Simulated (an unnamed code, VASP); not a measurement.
How long does HSE06 take for NbSb?

The system is a crystal of composition NbSb. A run at the HSE06 level (2 atoms, 6×6×6 k mesh) took 36 min in VASP, with 1 MPI rank on an Intel Xeon.

Cell: 2 atoms, space group F-43m, edges of 4.451 Å, angles of 60°, 31.17 Å³ per atom. Single points, run with VASP 6.6.1. Settings: no spin polarisation.

Method  Basis                    k mesh    Gap (eV)  Pressure (GPa)  Wall time  Hardware
PBE     PAW (Nb_sv, Sb), 500 eV  10×10×10  none      −0.2            25 s       1 MPI rank, Intel Xeon
r²SCAN  PAW (Nb_sv, Sb), 550 eV  10×10×10  none      −0.9            2.9 min    1 MPI rank, AMD EPYC (Zen 5)
HSE06   PAW (Nb_sv, Sb), 400 eV  6×6×6     none      −2.9            36 min     1 MPI rank, Intel Xeon

No ratio to PBE is drawn for r²SCAN or HSE06, since the runs differ in hardware or settings. The times of r²SCAN and HSE06 include a first step with PBE, which took 33 s and 7.6 s.

The cell is the same as above. Single points with forces and stress, run with the unnamed code. Settings: no spin polarisation. Hardware for each run: 2 threads of an Arm Neoverse V2.

Method  Basis        k mesh    Gap (eV)  Pressure (GPa)  Notes
PBE     PAW, 420 eV  10×10×10  none      −0.1
r²SCAN  PAW, 500 eV  10×10×10  none      −0.9            also populations and fields on a grid
HSE06   PAW, 420 eV  6×6×6     none      −2.2            also populations and fields on a grid

No ratio to PBE is drawn for r²SCAN or HSE06, since the runs differ in settings.

Each step of the HSE06 (VASP) run was launched with:
    mpirun -np 1 vasp_std > vasp.out

Each time is the wall time of a single run on a shared host, where other jobs can slow it. The results hold for the settings shown, and need not be converged.
